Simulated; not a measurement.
How long does CCSD(T) take for C3H6?

C3H6 has 9 atoms, and is taken here as neutral and with spin multiplicity 1. A run at the CCSD(T)/def2-TZVPP level (177 basis functions) took 30 s, on 2 threads of an Arm Neoverse V2. Every run below took under a minute.

Neighbour distances: C–C 1.46 Å, C–H 1.09 to 1.11 Å. Single points, run with an electronic-structure code. Settings: def2-TZVPP (177 functions). Hardware for each run: 2 threads of an Arm Neoverse V2.

Method     Energy (hartree)  Correlation energy (hartree)  HOMO–LUMO gap (eV)  Wall time  Notes
PBE-D4     −117.67356        –                             –                   1.6 s
r²SCAN-D4  −117.76268        –                             –                   3.1 s
B3LYP-D4   −117.85801        –                             –                   2.0 s
PBE0-D4    −117.69249        –                             4.15                2.0 s
ωB97M-V    −117.77158        –                             –                   6.5 s
CCSD(T)    −117.57360        −0.55395                      –                   30 s       3 frozen orbitals

With matching settings and hardware, r²SCAN-D4 took about 2.0 times as long as PBE-D4, ωB97M-V about 4.2 times and CCSD(T) about 19 times.

The CCSD(T) run was launched with:
    dft run in.yaml --threads 2 --pin off --events-out ev --progress --plain --max-ram 4352MiB

Times are wall-clock times, each measured once on a host shared with other jobs, which makes it rough. The program was a development build of December 2026, and later builds may differ in speed. Unless noted, its times include a search for a lower state from other starts. Results belong to these settings; their convergence is not shown here.
